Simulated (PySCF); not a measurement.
# Timings for C7H8ClF: PBE and PBE0

C7H8ClF (SMILES FC1CC2C=CC1C2Cl) has 17 atoms, and is taken here as neutral and with spin multiplicity 1. A TDDFT calculation at the PBE0/def2-SVPD level (254 basis functions) finished in 83 s in PySCF, on 1 thread of an Arm Neoverse V1.

Neighbour distances: C–Cl 1.77 Å, C–F 1.37 Å, C–C 1.33 to 1.55 Å, C–H 1.07 to 1.10 Å. TDDFT calculations with polarisability, run with PySCF 2.14.0 (with in-house routines). Settings: density fitting. Each run used 1 thread of an Arm Neoverse V1.
- PBE (6-31G, 101 functions; 3 singlets and 5 triplets): 40 s; lowest singlet excitation 5.67 eV, HOMO–LUMO gap 5.29 eV
- PBE0 (def2-SVPD, 254 functions; 6 singlets and 2 triplets; also fields on a grid): 83 s; lowest singlet excitation 6.53 eV, HOMO–LUMO gap 7.27 eV

No ratio is drawn from the two times, since the runs differ in settings.

Times are wall-clock times, each measured once on a shared host, where other jobs can slow it. Results belong to these settings; their convergence is not shown here.
